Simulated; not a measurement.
# C2H9GaSSi at 3 levels of theory: results, times and hardware

C2H9GaSSi has 14 atoms, and is taken here as neutral and with spin multiplicity 1. A run at the CCSD(T)/def2-SVP level (141 basis functions) took 26 s, on 2 threads of an Intel Xeon Platinum 8375C (Ice Lake). Every run below took under a minute.

Neighbour distances include: Ga–S 2.73 Å, Ga–C 1.98 to 2.00 Å, C–S 1.88 Å, Si–C 1.87 Å. Single points, computed with an electronic-structure code. Each one ran with 2 threads of an Intel Xeon Platinum 8375C (Ice Lake).
- MP2 (def2-TZVPP, 320 functions; 21 frozen orbitals): 14 s; energy −2691.62787 hartree, correlation energy −0.89990 hartree
- CCSD(T) (def2-SVP, 141 functions; 21 frozen orbitals): 26 s; energy −2690.98168 hartree, correlation energy −0.83068 hartree

No cost ratio is given, since the runs differ in settings.

Another geometry was used too. Neighbour distances include: Ga–S 2.53 Å, Ga–C 2.02 to 2.03 Å, C–S 1.89 Å, Si–C 1.89 Å. Single point, run with an electronic-structure code. Settings: def2-SVP (141 functions); no search from other starts. r²SCAN-D4 took 2.8 s on 2 threads of an Intel Xeon Platinum 8375C (Ice Lake). Result: energy −2693.51944 hartree, HOMO–LUMO gap 5.24 eV.

The CCSD(T)/def2-SVP run was launched with `dft run input.yaml --threads 2 --pin off --max-ram 5220MiB --events-out events.jsonl --progress --plain --runs-dir runs`.

Each time is the wall time of a single run on a host shared with other jobs, which makes it rough. The program was a development build of December 2026, and later builds may differ in speed. Unless noted, its times include a search for a lower state from other starts. Results belong to these settings; their convergence is not shown here.
